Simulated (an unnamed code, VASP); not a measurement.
# Sr2H3I at 2 levels of theory: results, times and hardware

The system is a crystal of composition Sr2H3I. A relaxation of cell and atoms at the r²SCAN+rVV10 level (6 atoms, 6×6×4 k mesh) took 31 min in VASP, with 1 MPI rank on an AMD EPYC (Zen 5).

Starting cell: 6 atoms, space group P-6m2, edges of 4.402, 4.402 and 7.058 Å, angles of 90°, 90° and 120°, 19.74 Å³ per atom. Relaxation of cell and atoms, computed with VASP 6.6.1. Settings: plane waves to 550 eV with PAW (H, I, Sr_sv); a 6×6×4 k mesh; no spin polarisation. r²SCAN+rVV10 took 31 min with 1 MPI rank on an AMD EPYC (Zen 5). Result: relaxed volume 20.58 Å³/atom, gap 0.22 eV.

The time of r²SCAN+rVV10 includes a first relaxation with PBE, which took 5.2 min.

Starting cell: 6 atoms, space group P-6m2, edges of 4.038, 4.038 and 8.481 Å, angles of 90°, 90° and 120°, 19.96 Å³ per atom. Relaxation of cell and atoms, run with the unnamed code. Settings: plane waves to 420 eV with PAW; a 6×6×4 k mesh; no spin polarisation; PBEsol. Result: relaxed volume 19.74 Å³/atom, no gap.

Each step of the r²SCAN+rVV10 run was launched with `mpirun -np 1 vasp_std > vasp.out`.

Each time is the wall time of a single run on a host shared with other jobs, which makes it rough. Gaps are read on the k mesh, which can miss the band edges. Results belong to these settings; their convergence is not shown here.
